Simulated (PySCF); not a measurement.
What BLYP and B3LYP cost for C5H4FN3S

C5H4FN3S (SMILES CC(=S)c1ncnc(F)n1) has 14 atoms, and is taken here as neutral and with spin multiplicity 1. An NMR calculation at the B3LYP/pcSseg-1 level (197 basis functions) took 16 s in PySCF, on 1 thread of an Intel Xeon 6975P-C (Granite Rapids).

Neighbour distances include: C–S 1.63 Å, C–F 1.32 Å, C–N 1.31 to 1.34 Å, C–C 1.46 to 1.48 Å. NMR calculations, run with PySCF 2.14.0 (with in-house routines). Settings: density fitting.

Method  Basis                     Mean C shielding (ppm)  Mean H shielding (ppm)  HOMO–LUMO gap (eV)  Wall time  Hardware                                       Notes
BLYP    STO-3G (58 functions)     117.9                   27.52                   0.74                33 s       1 thread, AMD EPYC
B3LYP   pcSseg-1 (197 functions)  16.2                    26.55                   2.74                16 s       1 thread, Intel Xeon 6975P-C (Granite Rapids)
PBE0    pcSseg-1 (197 functions)  22.1                    26.38                   3.15                90 s       1 thread, AMD EPYC                             also field gradients and a triplet excitation

No ratio to BLYP/STO-3G is drawn for B3LYP/pcSseg-1 or PBE0/pcSseg-1, since the runs differ in hardware or settings.

Times are wall-clock times, each measured once on a shared host, where other jobs can slow it. Results belong to these settings; their convergence is not shown here.
